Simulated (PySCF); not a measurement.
# Timings for C2H4BF3S: WP04 and PBE0

C2H4BF3S (SMILES CBSC(F)(F)F) has 11 atoms, and is taken here as neutral and with spin multiplicity 1. An NMR calculation at the PBE0/pcSseg-1 level (146 basis functions) needed 9.7 s in PySCF, on 1 thread of an Arm Neoverse V2. Every run below took under a minute.

Neighbour distances include: C–S 1.83 Å, B–S 1.79 Å, C–F 1.33 Å, B–C 1.56 Å. NMR calculations, computed with PySCF 2.14.0 (with in-house routines). Settings: density fitting. Each one ran with 1 thread of an Arm Neoverse V2.
- PBE0 (pcSseg-1, 146 functions; continuum solvent, water): 9.7 s; mean C shielding 110.7 ppm, mean H shielding 28.40 ppm, HOMO–LUMO gap 7.49 eV
- WP04 (pcSseg-2, 315 functions): 38 s; mean C shielding 93.7 ppm, mean H shielding 29.18 ppm, HOMO–LUMO gap 6.50 eV

No ratio is drawn from the two times, since the runs differ in settings.

Times are wall-clock times, each measured once on a host shared with other jobs, which makes it rough. The results hold for the settings shown, and need not be converged.
